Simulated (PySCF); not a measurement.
# C3H9BSi at 5 levels of theory: results, times and hardware

C3H9BSi (SMILES BC(=C)[SiH2]C) has 14 atoms, and is taken here as neutral and with spin multiplicity 1. An NMR calculation at the B3LYP/pcSseg-1 level (137 basis functions) needed 11 s in PySCF, on 1 thread of an Arm Neoverse V1. Every run below took under a minute.

Neighbour distances include: Si–C 1.88 Å, C–C 1.35 Å, B–C 1.55 Å, Si–H 1.50 Å. NMR calculations, run with PySCF 2.14.0 (with in-house routines). Settings: pcSseg-1 (137 functions); density fitting. Each one ran with 1 thread of an Arm Neoverse V1.
- BP86: 17 s; mean C shielding 69.0 ppm, mean H shielding 26.90 ppm, HOMO–LUMO gap 3.87 eV
- PBE: 18 s; mean C shielding 69.1 ppm, mean H shielding 26.81 ppm, HOMO–LUMO gap 3.84 eV
- B3LYP: 11 s; mean C shielding 67.8 ppm, mean H shielding 27.14 ppm, HOMO–LUMO gap 5.67 eV
- PBE0: 17 s; mean C shielding 73.3 ppm, mean H shielding 26.92 ppm, HOMO–LUMO gap 6.09 eV
- ωB97X-D: 19 s; mean C shielding 74.0 ppm, mean H shielding 27.10 ppm, HOMO–LUMO gap 9.76 eV

At the same numerical settings on the same kind of machine, PBE0 took about as long as PBE.

Each time is the wall time of a single run on a shared host, where other jobs can slow it. Results belong to these settings; their convergence is not shown here.
